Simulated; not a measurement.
# What PBE and HSE06 cost for Mg15CO16

The system is a supercell of composition Mg15CO16 with a charge of +2 per cell. A run at the HSE06 level (32 atoms, 1×1×1 shifted k mesh) needed 6.7 s, on one NVIDIA H100 GPU and 2 threads of an AMD EPYC 7R13 (Zen 3), building on an earlier run. Every run below took under ten seconds.

Cell: 32 atoms, edges of 7.369 Å, angles of 109.5°, 9.63 Å³ per atom. Single points with forces, run with an electronic-structure code. Settings: a 1×1×1 shifted k mesh; no spin polarisation. Hardware for each run: one NVIDIA H100 GPU and 2 threads of an AMD EPYC 7R13 (Zen 3).
- PBE (plane waves to 420 eV with PAW (an earlier set); started from an earlier run; also populations and analysis of states): 2.1 s; gap 4.82 eV, largest force 0.012 eV/Å
- r²SCAN (plane waves to 500 eV with PAW (an earlier set)): 3.3 s; gap 5.52 eV, largest force 0.193 eV/Å
- HSE06 (plane waves to 420 eV with PAW (an earlier set); started from an earlier run; also populations and analysis of states): 6.7 s; gap 6.54 eV, largest force 0.618 eV/Å

No ratio to PBE is drawn for r²SCAN or HSE06, because of different settings or a start from an earlier run. From PBE to HSE06 the gap goes from 4.82 to 6.54 eV.

Each time is the wall time of a single run on a host shared with other jobs, which makes it rough. Other jobs may have used the GPU too. The program was a development build of December 2026, and later builds may differ in speed. Gaps lie between the cell's highest filled and lowest empty level on the k mesh. The 1×1×1 mesh is coarse, and a denser one would cost more. The results hold for the settings shown, and need not be converged.
